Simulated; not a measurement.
CH3CuFGa: results and run times by method

CH3CuFGa has 7 atoms, and is taken here as neutral and with spin multiplicity 1. A run at the r²SCAN-D4/def2-SVP level (106 basis functions) finished in 2.6 s, on 2 threads of an Arm Neoverse V1. Every run below took under ten seconds.

Neighbour distances include: Ga–F 1.78 Å, Ga–C 2.23 Å, Cu–C 1.92 Å, Cu–H 1.49 Å. Single points, computed with an electronic-structure code. Each one ran with 2 threads of an Arm Neoverse V1.

Method     Basis                     Energy (hartree)  Wall time  Notes
r²SCAN-D4  def2-SVP (106 functions)  −3704.41154       2.6 s      no search from other starts
HF         STO-3G (49 functions)     −3658.22833       2.2 s

No ratio is drawn from the two times, since the runs differ in settings.

The r²SCAN-D4/def2-SVP run was launched with:
    dft run input.yaml --threads 2 --pin off --max-ram 4350MiB --events-out events.jsonl --progress --plain --runs-dir runs

Each time is the wall time of a single run on a shared host, where other jobs can slow it. The program was a development build of December 2026, and later builds may differ in speed. Unless noted, its times include a search for a lower state from other starts. Results belong to these settings; their convergence is not shown here.
